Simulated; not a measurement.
# C5H5F3Hf at 3 levels of theory: results, times and hardware

C5H5F3Hf has 14 atoms, and is taken here as neutral and with spin multiplicity 3, which need not be its ground state. A run at the PBE0-D4/def2-TZVP level (318 basis functions) finished in 93 s, on 4 threads of an Arm Neoverse V2. Every run below took under five minutes.

Neighbour distances: Hf–F 1.93 Å, Hf–C 2.53 Å, C–C 1.43 Å, C–H 1.10 Å. Single points, computed with an electronic-structure code. Settings: def2-TZVP (318 functions); unrestricted; no search from other starts; core potential. Each one ran with 4 threads of an Arm Neoverse V2.

| Method | Energy (hartree) | Wall time | Notes |
| --- | --- | --- | --- |
| PBE-D4 | −540.90965 | 41 s | started from an earlier run |
| r²SCAN-D4 | −541.20951 | 66 s | started from an earlier run |
| PBE0-D4 | −540.88403 | 93 s |  |

No ratio to PBE-D4 is drawn for r²SCAN-D4 or PBE0-D4, because of different settings or a start from an earlier run.

The PBE0-D4 run was launched with `dft run in.yaml --threads 4 --pin off --events-out ev --progress --plain --max-ram 4787MiB`.

Each time is the wall time of a single run on a shared host, where other jobs can slow it. The program was a development build of December 2026, and later builds may differ in speed. The results hold for the settings shown, and need not be converged.
